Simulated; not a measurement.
# Timings for InGeAsH6: HF and r²SCAN

InGeAsH6 (SMILES [GeH][AsH2+][InH3-]) has 9 atoms, and is taken here as neutral and with spin multiplicity 1. A run at the r²SCAN-D4/def2-SVP level (120 basis functions) needed 1.2 s, on 2 threads of an Intel Xeon 6975P-C (Granite Rapids).

Neighbour distances include: In–As 2.84 Å, Ge–As 2.45 Å, In–H 1.70 to 1.71 Å, As–H 1.50 Å. Single points, run with an electronic-structure code. Each one ran with 2 threads of an Intel Xeon 6975P-C (Granite Rapids).

| Method | Basis | Energy (hartree) | HOMO–LUMO gap (eV) | Wall time | Notes |
| --- | --- | --- | --- | --- | --- |
| r²SCAN-D4 | def2-SVP (120 functions) | −4506.05586 | 2.06 | 1.2 s | no search from other starts; core potential |
| HF | STO-3G (69 functions) | −9947.34672 | – | 0.66 s |  |

No ratio is drawn from the two times, since the runs differ in settings.

The r²SCAN-D4/def2-SVP run was launched with `dft run input.yaml --threads 2 --pin off --max-ram 4350MiB --events-out events.jsonl --progress --plain --runs-dir runs`.

Each time is the wall time of a single run on a host shared with other jobs, which makes it rough. The times of the program are those of a development build of December 2026. Unless noted, its times include a search for a lower state from other starts. Results belong to these settings; their convergence is not shown here.
